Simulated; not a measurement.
# C2H3FGe2 at 2 levels of theory: results, times and hardware

C2H3FGe2 has 8 atoms, and is taken here as neutral and with spin multiplicity 1. A run at the CCSD(T)/def2-SVP level (121 basis functions) finished in 70 s, on 2 threads of an AMD EPYC (Zen 3). Every run below took under five minutes.

Neighbour distances include: Ge–Ge 2.66 Å, Ge–F 2.02 Å, Ge–C 1.98 Å, C–C 1.33 Å. Single points, run with an electronic-structure code. Each one ran with 2 threads of an AMD EPYC (Zen 3).
- MP2 (def2-TZVPP, 231 functions; 21 frozen orbitals): 34 s; energy −4328.73189 hartree, correlation energy −1.04501 hartree
- CCSD(T) (def2-SVP, 121 functions; 21 frozen orbitals): 70 s; energy −4327.87257 hartree, correlation energy −0.92767 hartree

No cost ratio is given, since the runs differ in settings.

The CCSD(T)/def2-SVP run was launched with `dft run input.yaml --threads 2 --pin off --max-ram 4350MiB --events-out events.jsonl --progress --plain --runs-dir runs`.

Each time is the wall time of a single run on a host shared with other jobs, which makes it rough. The program was a development build of December 2026, and later builds may differ in speed. Unless noted, its times include a search for a lower state from other starts. Results belong to these settings; their convergence is not shown here.
